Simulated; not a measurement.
# What HF and r²SCAN cost for CH6InSi

CH6InSi (SMILES C[SiH][InH2]) has 9 atoms, and is taken here as neutral and with spin multiplicity 2. A run at the r²SCAN-D4/def2-SVP level (88 basis functions) finished in 1.7 s, on 2 threads of an Intel Xeon 6975P-C (Granite Rapids). Every run below took under ten seconds.

Neighbour distances include: In–Si 2.65 Å, Si–C 1.92 Å, In–H 1.84 to 1.85 Å, Si–H 1.50 Å. Single points, run with an electronic-structure code. Settings: unrestricted. Hardware for each run: 2 threads of an Intel Xeon 6975P-C (Granite Rapids).
- r²SCAN-D4 (def2-SVP, 88 functions; no search from other starts; core potential): 1.7 s; energy −521.15606 hartree
- HF (STO-3G, 47 functions): 0.50 s; energy −6009.30532 hartree

No cost ratio is given, since the runs differ in settings.

The r²SCAN-D4/def2-SVP run was launched with `dft run input.yaml --threads 2 --pin off --max-ram 4350MiB --events-out events.jsonl --progress --plain --runs-dir runs`.

Each time is the wall time of a single run on a shared host, where other jobs can slow it. The times of the program are those of a development build of December 2026. Unless noted, its times include a search for a lower state from other starts. Results belong to these settings; their convergence is not shown here.
